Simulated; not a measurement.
C7H8O: results and run times by method

C7H8O (SMILES C#CC=CC(=C)OC) has 16 atoms, and is taken here as neutral and with spin multiplicity 1. A run at the CCSD(T)/def2-SVP level (152 basis functions) took 72 s, on 2 threads of an Arm Neoverse V2.

Neighbour distances: C–O 1.36 to 1.41 Å, C–C 1.23 to 1.46 Å, C–H 1.08 to 1.11 Å. Single points, computed with an electronic-structure code. Hardware for each run: 2 threads of an Arm Neoverse V2.

Method   Basis                       Energy (hartree)  Correlation energy (hartree)  HOMO–LUMO gap (eV)  Dipole (D)  Wall time  Notes
PBE0     def2-SVPD (227 functions)   −346.01542        –                             4.79                1.70        9.9 s      also forces
MP2      def2-TZVPP (360 functions)  −345.95679        −1.35019                      –                   –           17 s       8 frozen orbitals
CCSD(T)  def2-SVP (152 functions)    −345.42993        −1.21108                      –                   –           72 s       8 frozen orbitals

No ratio to PBE0/def2-SVPD is drawn for MP2/def2-TZVPP or CCSD(T)/def2-SVP, since the runs differ in settings.

Another geometry was used too. Neighbour distances: C–O 1.36 to 1.40 Å, C–C 1.20 to 1.46 Å, C–H 1.05 to 1.10 Å. Single point, run with an electronic-structure code. Settings: def2-SVP (152 functions); no search from other starts. r²SCAN-D4 took 2.5 s on 2 threads of an Arm Neoverse V2. Result: energy −346.19842 hartree, HOMO–LUMO gap 3.45 eV.

The CCSD(T)/def2-SVP run was launched with:
    dft run input.yaml --threads 2 --pin off --max-ram 5220MiB --events-out events.jsonl --progress --plain --runs-dir runs

Each time is the wall time of a single run on a shared host, where other jobs can slow it. The times of the program are those of a development build of December 2026. Unless noted, its times include a search for a lower state from other starts. Results belong to these settings; their convergence is not shown here.
